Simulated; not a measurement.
# Timings for GaAs: PBEsol and r²SCAN

The system is a crystal of composition GaAs. A relaxation of cell and atoms at the r²SCAN+rVV10 level (8 atoms, 2×6×6 k mesh) finished in 1.8 min, on 4 threads of an Arm Neoverse V1. Every run below took under five minutes.

Starting cell: 8 atoms, space group Pnma, edges of 10.494, 3.591 and 3.969 Å, angles of 90°, 18.70 Å³ per atom. Relaxation of cell and atoms, run with an electronic-structure code. Settings: plane waves to 500 eV with PAW; a 2×6×6 k mesh; no spin polarisation. r²SCAN+rVV10 took 1.8 min on 4 threads of an Arm Neoverse V1. Result: relaxed volume 18.71 Å³/atom, no gap.

Starting cell: 8 atoms, space group P1, edges of 10.364, 3.498 and 3.944 Å, angles of 89.4°, 90.2° and 90.5°, 17.87 Å³ per atom. Relaxation of cell and atoms, run with an electronic-structure code. Settings: plane waves to 420 eV with PAW; a 2×6×4 k mesh; no spin polarisation. PBEsol took 1.9 min on 4 threads of an Arm Neoverse V1. Result: relaxed volume 18.63 Å³/atom, no gap.

The r²SCAN+rVV10 run was launched with `dft run input.yaml --threads 4 --pin off --max-ram 4608MiB --backend cpu --events-out ev --progress --plain --runs-dir out`.

Each time is the wall time of a single run on a shared host, where other jobs can slow it. The times of the program are those of a development build of December 2026. The results hold for the settings shown, and need not be converged.
